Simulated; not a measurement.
# Rb2PtCl6 at 2 levels of theory: results, times and hardware

The system is a crystal of composition Rb2PtCl6. A relaxation of cell and atoms at the r²SCAN+rVV10 level (9 atoms, 6×6×4 k mesh) took 68 s, on 4 threads of an Arm Neoverse V2.

Starting cell: 9 atoms, space group P-3m1, edges of 6.894, 6.894 and 6.288 Å, angles of 90°, 90° and 120°, 28.76 Å³ per atom. Relaxation of cell and atoms, computed with an electronic-structure code. Settings: plane waves to 500 eV with PAW; a 6×6×4 k mesh; no spin polarisation. r²SCAN+rVV10 took 68 s on 4 threads of an Arm Neoverse V2. Result: relaxed volume 26.57 Å³/atom, gap 1.98 eV.

Starting cell: 9 atoms, space group P-3m1, edges of 7.080, 7.080 and 5.716 Å, angles of 90°, 90° and 120°, 27.57 Å³ per atom. Relaxation of cell and atoms, computed with an electronic-structure code. Settings: plane waves to 420 eV with PAW; a 6×6×4 k mesh; no spin polarisation. PBEsol took 37 s on 4 threads of an Arm Neoverse V1. Result: relaxed volume 28.47 Å³/atom, gap 1.86 eV.

The r²SCAN+rVV10 run was launched with `dft run input.yaml --threads 4 --pin off --max-ram 4608MiB --backend cpu --events-out ev --progress --plain --runs-dir out`.

Each time is the wall time of a single run on a shared host, where other jobs can slow it. The times of the program are those of a development build of December 2026. Gaps are read on the k mesh, which can miss the band edges. Results belong to these settings; their convergence is not shown here.
